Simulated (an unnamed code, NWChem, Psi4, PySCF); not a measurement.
# Timings for CH3LiS: PBE, CCSD(T) and more

CH3LiS has 6 atoms, and is taken here as neutral and with spin multiplicity 1.

Neighbour distances: C–S 1.82 Å, Li–S 2.13 Å, C–H 1.09 Å. Single points, run with the unnamed code. Settings: pcseg-1 (56 functions). Each run used 1 thread of an Intel Xeon at 2.5 GHz (Skylake/Cascade Lake).

| Method | Energy (hartree) | Correlation energy (hartree) | Wall time | Notes |
| --- | --- | --- | --- | --- |
| PBE | −445.36812 | – | 1.5 s |  |
| RPBE | −445.59284 | – | 1.8 s |  |
| B97M-V | −445.52928 | – | 8.7 s |  |
| HF | −444.57455 | – | 0.89 s |  |
| B3LYP-D4 | −445.65613 | – | 2.2 s |  |
| PBE0 | −445.40961 | – | 2.2 s |  |
| ωB97M-V | −445.55673 | – | 7.8 s |  |
| B2PLYP | −445.40631 | – | 3.6 s | 6 frozen orbitals |
| MP2 | −444.85578 | −0.28123 | 0.93 s | 6 frozen orbitals |
| RPA@PBE | −445.03520 | −0.47450 | 3.6 s | 6 frozen orbitals |
| CCSD(T) | −444.89311 | −0.31856 | 2.5 s | 6 frozen orbitals |

With matching settings and hardware, B97M-V took about 5.7 times as long as PBE, ωB97M-V about 5.1 times and B2PLYP about 2.4 times. No ratio to PBE is drawn for some of the others, because of different settings, searches for a lower state, a very short run or possibly different loads on the hosts. MP2 gives 88 % of the correlation energy of CCSD(T).

The geometry is the same as above. Single points, run with Psi4 1.11. Each run used 1 thread of an Intel Xeon 6975P-C (Granite Rapids).

| Method | Basis | Energy (hartree) | Correlation energy (hartree) | HOMO–LUMO gap (eV) | Dipole (D) | Notes |
| --- | --- | --- | --- | --- | --- | --- |
| HF | 3-21G (37 functions) | −442.39463 | – | 7.53 | 7.17 | also forces |
| PBE0 | def2-SVP (56 functions) | −445.27640 | – | 3.65 | 6.37 | also forces |
| DSD-PBEPBE | pcseg-0 (34 functions) | −446.14093 | – | – | – | no frozen orbitals; ZORA; density fitting; density fitting for correlation |
| MP2 | 3-21G (37 functions) | −442.54542 | −0.15079 | – | – | 6 frozen orbitals |
| MP3 | aug-cc-pCVDZ (117 functions) | −444.96588 | −0.33654 | – | – | 7 frozen orbitals; fitted SCF |
| CCSD | 6-31+G* (64 functions) | −444.89090 | −0.29211 | – | – | 6 frozen orbitals |

No ratio to HF/3-21G is drawn for the higher levels, since the runs differ in settings.

The geometry is the same as above. Single points, run with NWChem 7.3.0.

| Method | Basis | Energy (hartree) | Correlation energy (hartree) | Dipole (D) | Hardware | Notes |
| --- | --- | --- | --- | --- | --- | --- |
| SVWN5 | def2-SVP | −443.59078 | – | – | 1 thread, Intel Xeon 6975P-C (Granite Rapids) |  |
| TPSS | pcseg-1 | −445.65654 | – | – | 1 thread, Intel Xeon Platinum 8259CL (Cascade Lake) |  |
| M06-2X-D3(0) | 3-21G (37 functions) | −443.36302 | – | 6.66 | 1 thread, Intel Xeon 6975P-C (Granite Rapids) |  |
| MP2 | 3-21G (37 functions) | −442.54542 | −0.15079 | – | 1 thread, Intel Xeon Platinum 8259CL (Cascade Lake) | 6 frozen orbitals |

No ratio to SVWN5/def2-SVP is drawn for TPSS/pcseg-1, M06-2X-D3(0)/3-21G or MP2/3-21G, since the runs differ in hardware or settings.

The geometry is the same as above. Single points, computed with PySCF 2.14.0. Each one ran with 1 thread of an Intel Xeon at 2.5 GHz (Skylake/Cascade Lake).

| Method | Basis | Energy (hartree) | Correlation energy (hartree) | HOMO–LUMO gap (eV) | Dipole (D) | Notes |
| --- | --- | --- | --- | --- | --- | --- |
| HF | 3-21G (37 functions) | −442.39463 | – | 7.53 | 7.17 | also forces |
| PBE0 | 3-21G (37 functions) | −443.20127 | – | 3.66 | 6.60 | also forces |
| MP2 | 3-21G (37 functions) | −442.54542 | −0.15079 | – | – | 6 frozen orbitals; also forces |
| CCSD(T) | def2-TZVP (100 functions) | −445.08215 | −0.43718 | – | – | 6 frozen orbitals |

No ratio to HF/3-21G is drawn for PBE0/3-21G, MP2/3-21G or CCSD(T)/def2-TZVP, because of different settings or possibly different loads on the hosts. A busy host probably lengthened the run of MP2/3-21G.

The CCSD(T)/def2-TZVP run was launched with `OMP_NUM_THREADS=1 python job.py`.

Each time is the wall time of a single run on a shared host, where other jobs can slow it. The unnamed code was a development build of December 2026, and later builds may differ in speed. Unless noted, its times include a search for a lower state from other starts. Results belong to these settings; their convergence is not shown here.
